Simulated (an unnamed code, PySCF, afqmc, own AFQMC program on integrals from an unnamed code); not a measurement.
# The cost of calculations on H2S

H2S has 3 atoms, and is taken here as neutral and with spin multiplicity 1. A run at the CCSDTQ/cc-pVTZ level (62 basis functions) took 10 s in the unnamed code, on one NVIDIA H100 GPU and 2 threads of an AMD EPYC 7R13 (Zen 3).

Neighbour distances: S–H 1.34 Å. The geometry need not be a minimum. Single points, run with the unnamed code.

| Method | Basis | Energy (hartree) | Correlation energy (hartree) | HOMO–LUMO gap (eV) | Wall time | Hardware | Notes |
| --- | --- | --- | --- | --- | --- | --- | --- |
| LDA | cc-pVDZ (28 functions) | −397.98609 | – | – | 0.18 s | 1 thread, Intel Xeon Platinum 8581C (Emerald Rapids) |  |
| PBE | cc-pVDZ (28 functions) | −399.21099 | – | 5.98 | 0.21 s | 1 thread, Intel Xeon Platinum 8581C (Emerald Rapids) |  |
| r²SCAN | cc-pVDZ (28 functions) | −399.35983 | – | – | 0.45 s | 1 thread, Intel Xeon Platinum 8581C (Emerald Rapids) |  |
| HF | cc-pVDZ (28 functions) | −398.69458 | – | 14.72 | 0.09 s | 1 thread, Intel Xeon Platinum 8581C (Emerald Rapids) |  |
| B3LYP | cc-pVDZ (28 functions) | −399.40950 | – | – | 0.21 s | 1 thread, Intel Xeon Platinum 8581C (Emerald Rapids) |  |
| PBE0 | cc-pVDZ (28 functions) | −399.24798 | – | 8.33 | 0.21 s | 1 thread, Intel Xeon Platinum 8581C (Emerald Rapids) |  |
| ωB97M-V | cc-pVDZ (28 functions) | −399.35757 | – | 12.62 | 0.60 s | 1 thread, Intel Xeon Platinum 8581C (Emerald Rapids) |  |
| B2PLYP | cc-pVDZ (28 functions) | −399.24497 | – | – | 0.30 s | 1 thread, Intel Xeon Platinum 8581C (Emerald Rapids) | 5 frozen orbitals |
| MP2 | 6-31G* (23 functions) | −398.78838 | −0.12142 | – | 0.12 s | 1 thread, Arm Neoverse V2 | 5 frozen orbitals; also forces |
| RPA@PBE | cc-pVDZ (28 functions) | −398.94488 | −0.25750 | – | 0.27 s | 1 thread, Intel Xeon Platinum 8581C (Emerald Rapids) | 5 frozen orbitals |
| MRCISD+Q(2,2) | cc-pVDZ (28 functions) | −398.86613 | – | – | 0.45 s | 1 thread, Intel Xeon Platinum 8581C (Emerald Rapids) | frozen core |
| SC-NEVPT2(2,2) | cc-pVDZ (28 functions) | −398.83893 | – | – | 0.33 s | 1 thread, Intel Xeon Platinum 8581C (Emerald Rapids) | frozen core |
| CCSD(T) | cc-pVDZ (28 functions) | −398.86501 | −0.17043 | – | 0.18 s | 1 thread, Intel Xeon Platinum 8581C (Emerald Rapids) | 5 frozen orbitals |
| CCSD(T) | def2-QZVPP (130 functions) | −398.95822 | −0.23878 | – | 4.4 s | 1 thread, Arm Neoverse V1 | 5 frozen orbitals |
| BCCD(T) | cc-pVDZ (28 functions) | −398.86501 | −0.17044 | – | 0.21 s | 1 thread, Intel Xeon Platinum 8581C (Emerald Rapids) | 5 frozen orbitals |
| CCSDT | cc-pVDZ (28 functions) | −398.86543 | −0.17085 | – | 0.45 s | 1 thread, Arm Neoverse V2 | 5 frozen orbitals |
| CCSDT(Q) | cc-pVDZ (28 functions) | −398.86566 | −0.17108 | – | 0.60 s | 1 thread, Intel Xeon Platinum 8581C (Emerald Rapids) | 5 frozen orbitals |
| CCSDTQ | cc-pVDZ (28 functions) | −398.86568 | −0.17110 | – | 6.5 s | 1 thread, Intel Xeon Platinum 8581C (Emerald Rapids) | 5 frozen orbitals |
| CCSDTQ | cc-pVTZ (62 functions) | −398.93643 | −0.22355 | – | 10 s | 1 × NVIDIA H100 + 2 threads, AMD EPYC 7R13 (Zen 3) | 5 frozen orbitals |
| full CI | cc-pVDZ (28 functions) | −398.86569 | – | – | 56 s | 1 thread, Intel Xeon Platinum 8581C (Emerald Rapids) | 5 frozen orbitals |

With matching settings and hardware, full CI/cc-pVDZ took about 8.6 times as long as CCSDTQ/cc-pVDZ. CCSDTQ/cc-pVDZ lies 0.67 millihartree below CCSD(T)/cc-pVDZ.

Neighbour distances: S–H 1.34 Å. Single points, computed with PySCF 2.14.0.

| Method | Basis | Energy (hartree) | Correlation energy (hartree) | HOMO–LUMO gap (eV) | Dipole (D) | Notes |
| --- | --- | --- | --- | --- | --- | --- |
| PBE | aug-cc-pVTZ (96 functions) | −399.23297 | – | 5.44 | 1.00 |  |
| r²SCAN | aug-cc-pVTZ (96 functions) | −399.37931 | – | 6.39 | 1.05 |  |
| PBE0 | aug-cc-pVTZ (96 functions) | −399.26803 | – | 7.26 | 1.04 |  |
| B2PLYP | aug-cc-pVTZ (96 functions) | −399.28199 | – | – | – | 5 frozen orbitals |
| MP2 | SBKJC (12 functions) | −11.09980 | −0.04912 | – | – | core potential |
| CISD | SBKJC (12 functions) | −11.11275 | −0.06207 | – | – | core potential |
| G₀W₀@HF | pcSseg-1 (34 functions) | – | – | 13.49 | – | density fitting with def2-universal-jkfit |
| CCSD(T) | aug-cc-pVTZ (96 functions) | −398.94083 | −0.22704 | – | – | 5 frozen orbitals |
| CCSDTQ | SBKJC (12 functions) | −11.11491 | −0.06424 | – | – | core potential |

The GW gap is that between quasiparticle levels.

Neighbour distances at the start: S–H 1.34 Å. Geometry optimisations, run with the unnamed code.

| Method | Basis | Energy (hartree) | Correlation energy (hartree) | Dipole (D) | Wall time | Hardware | Notes |
| --- | --- | --- | --- | --- | --- | --- | --- |
| PBE-D4 | def2-TZVPP (70 functions) | −399.22849 | – | 1.08 | 2.4 s | 1 thread, Arm Neoverse V2 |  |
| r²SCAN-D4 | def2-TZVPP (70 functions) | −399.37429 | – | 1.13 | 3.8 s | 1 thread, Arm Neoverse V2 |  |
| B3LYP-D4 | def2-TZVPP (70 functions) | −399.42766 | – | 1.07 | 2.5 s | 1 thread, Arm Neoverse V2 |  |
| B2PLYP | def2-TZVPP (70 functions) | −399.27470 | – | – | 7.9 s | 1 thread, Arm Neoverse V2 | 5 frozen orbitals |
| MP2 | def2-TZVPP (70 functions) | −398.89887 | −0.19105 | – | 3.0 s | 1 thread, Arm Neoverse V1 | 5 frozen orbitals |
| CCSD(T) | cc-pV(T+d)Z | −398.93818 | −0.22315 | – | 39 s | 2 threads, Intel Xeon at 2.5 GHz (Skylake/Cascade Lake) | 5 frozen orbitals |

No ratio to PBE-D4/def2-TZVPP is drawn for the higher levels, because of different hardware or settings or possibly different numbers of steps. A busy host probably lengthened the run of CCSD(T)/cc-pV(T+d)Z.

Another geometry was used too. Neighbour distances: S–H 1.35 Å. Single point, run with afqmc (an in-house AFQMC program). Settings: def2-TZVP (49 functions); 8 correlated electrons; integrals made beforehand. AFQMC/HF (phaseless, with the HF trial state; statistical error 0.50 millihartree) result: energy −398.92233 hartree.

The CCSDTQ/cc-pVTZ run was launched with `dft run in.yaml --threads 2 --pin off --events-out ev --progress --plain --max-ram 16896MiB --backend cuda --devices 0, --max-vram 18GiB`.

Each time is the wall time of a single run on a shared host, where other jobs can slow it. Other jobs may have used the GPU too. The unnamed code was a development build of December 2026, and later builds may differ in speed. Unless noted, its times include a search for a lower state from other starts. The results hold for the settings shown, and need not be converged.
